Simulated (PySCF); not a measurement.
# What ωB97X-D and PBE0 cost for C4H17N3Si3

C4H17N3Si3 (SMILES CC(C)(C)[SiH]1N[SiH2]N[SiH2]N1) has 27 atoms, and is taken here as neutral and with spin multiplicity 1. An NMR calculation at the PBE0/pcSseg-1 level (276 basis functions) finished in 94 s in PySCF, on 1 thread of an Arm Neoverse V1.

Neighbour distances include: Si–N 1.73 to 1.75 Å, Si–C 1.90 Å, C–C 1.53 Å, Si–H 1.50 Å. NMR calculations, run with PySCF 2.14.0 (with in-house routines). Settings: pcSseg-1 (276 functions); density fitting. Each run used 1 thread of an Arm Neoverse V1.

| Method | Mean C shielding (ppm) | Mean H shielding (ppm) | HOMO–LUMO gap (eV) | Wall time | Notes |
| --- | --- | --- | --- | --- | --- |
| PBE0 | 160.4 | 29.18 | 7.80 | 94 s | also field gradients |
| ωB97X-D | 160.7 | 29.34 | 11.49 | 2.0 min |  |

No cost ratio is given, since the runs differ in settings.

Each time is the wall time of a single run on a shared host, where other jobs can slow it. Results belong to these settings; their convergence is not shown here.
